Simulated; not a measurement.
Timings for Si2OBrF: r²SCAN, CCSD(T) and more

Si2OBrF has 5 atoms, and is taken here as neutral and with spin multiplicity 1. A run at the CCSD(T)/def2-SVP level (96 basis functions) took 26 s, on 1 thread of an AMD EPYC (Zen 3).

Neighbour distances: Si–Br 2.30 Å, Si–F 1.64 Å, Si–O 1.66 to 1.68 Å. Single points, run with an electronic-structure code. Hardware for each run: 1 thread of an AMD EPYC (Zen 3).

Method   Basis                       Energy (hartree)  Correlation energy (hartree)  HOMO–LUMO gap (eV)  Dipole (D)  Wall time  Notes
PBE0     def2-TZVPD (223 functions)  −3327.73689       –                             4.93                1.67        40 s       also forces
MP2      def2-TZVPP (194 functions)  −3325.78105       −0.94390                      –                   –           22 s       21 frozen orbitals
CCSD(T)  def2-SVP (96 functions)     −3324.87027       −0.78799                      –                   –           26 s       21 frozen orbitals

No ratio to PBE0/def2-TZVPD is drawn for MP2/def2-TZVPP or CCSD(T)/def2-SVP, since the runs differ in settings.

Another geometry was used too. Neighbour distances: Si–Br 2.28 Å, Si–F 1.64 Å, Si–O 1.61 to 1.62 Å. Single point, computed with an electronic-structure code. Settings: def2-SVP (96 functions); no search from other starts. r²SCAN-D4 took 6.3 s on 1 thread of an AMD EPYC (Zen 3). Result: energy −3327.56348 hartree, HOMO–LUMO gap 3.33 eV.

The CCSD(T)/def2-SVP run was launched with:
    dft run input.yaml --threads 1 --pin off --max-ram 2610MiB --events-out events.jsonl --progress --plain --runs-dir runs

Each time is the wall time of a single run on a shared host, where other jobs can slow it. The times of the program are those of a development build of December 2026. Unless noted, its times include a search for a lower state from other starts. The results hold for the settings shown, and need not be converged.
